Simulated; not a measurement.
# How long does HSE06 take for Mg33O31?

The system is a supercell of composition Mg33O31 with a charge of +2 per cell. A run at the HSE06 level (64 atoms, 1×1×1 shifted k mesh) needed 15 s, on one NVIDIA GB300 GPU and 8 threads of an Arm Neoverse V2. Every run below took under a minute.

Cell: 64 atoms, edges of 8.429 Å, angles of 90°, 9.36 Å³ per atom. Single points with forces, populations and analysis of states, computed with an electronic-structure code. Settings: a 1×1×1 shifted k mesh; no spin polarisation; symmetry off.
- LDA (plane waves to 420 eV with PAW): 2.4 s on one NVIDIA H100 GPU and 2 threads of an AMD EPYC 7R13 (Zen 3); gap 3.35 eV, largest force 0.210 eV/Å
- PBE (plane waves to 420 eV with PAW): 2.9 s on one NVIDIA H100 GPU and 2 threads of an AMD EPYC 7R13 (Zen 3); gap 3.46 eV, largest force 0.102 eV/Å
- r²SCAN (plane waves to 500 eV with PAW): 7.2 s on one NVIDIA H100 GPU and 2 threads of an AMD EPYC 7R13 (Zen 3); gap 3.93 eV, largest force 0.287 eV/Å
- HSE06 (plane waves to 420 eV with PAW): 15 s on one NVIDIA GB300 GPU and 8 threads of an Arm Neoverse V2; gap 4.51 eV, largest force 0.286 eV/Å
- PBE0 (plane waves to 420 eV with PAW): 25 s on one NVIDIA H100 GPU and 2 threads of an AMD EPYC 7R13 (Zen 3); gap 5.26 eV, largest force 0.291 eV/Å

No ratio to PBE is drawn for r²SCAN, HSE06 or PBE0, because of different hardware or settings or a GPU on a shared host. The gap is 1.05 eV wider with HSE06 than with PBE.

The HSE06 run was launched with `dft run in.yaml --threads 8 --pin off --max-ram 118750MiB --runs-dir r --events-out ev --progress --plain --backend cuda --devices 0,`.

Times are wall-clock times, each measured once on a shared host, where other jobs can slow it. Other jobs may have used the GPU too. The program was a development build of December 2026, and later builds may differ in speed. Gaps lie between the cell's highest filled and lowest empty level on the k mesh. The 1×1×1 mesh is coarse, and a denser one would cost more. Results belong to these settings; their convergence is not shown here.
